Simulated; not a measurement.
# How long does PBE0 take for CuSe4?

CuSe4 has 5 atoms, and is taken here with a charge of −1 and with spin multiplicity 1. A run at the PBE0-D4/def2-TZVPD level (276 basis functions) needed 13 s, on 4 threads of an Arm Neoverse V2.

Neighbour distances: Se–Se 2.32 Å, Cu–Se 2.34 Å. Single points, run with an electronic-structure code. Settings: def2-TZVPD (276 functions); no search from other starts. Each run used 4 threads of an Arm Neoverse V2.

| Method | Energy (hartree) | HOMO–LUMO gap (eV) | Wall time | Notes |
| --- | --- | --- | --- | --- |
| PBE-D4 | −11245.32148 | 0.55 | 5.5 s | started from an earlier run |
| r²SCAN-D4 | −11246.93314 | 0.66 | 12 s | started from an earlier run |
| PBE0-D4 | −11245.59946 | 2.07 | 13 s |  |

No ratio to PBE-D4 is drawn for r²SCAN-D4 or PBE0-D4, because of different settings or a start from an earlier run.

The PBE0-D4 run was launched with `dft run in.yaml --threads 4 --pin off --events-out ev --progress --plain --max-ram 4787MiB`.

Times are wall-clock times, each measured once on a shared host, where other jobs can slow it. The program was a development build of December 2026, and later builds may differ in speed. Results belong to these settings; their convergence is not shown here.
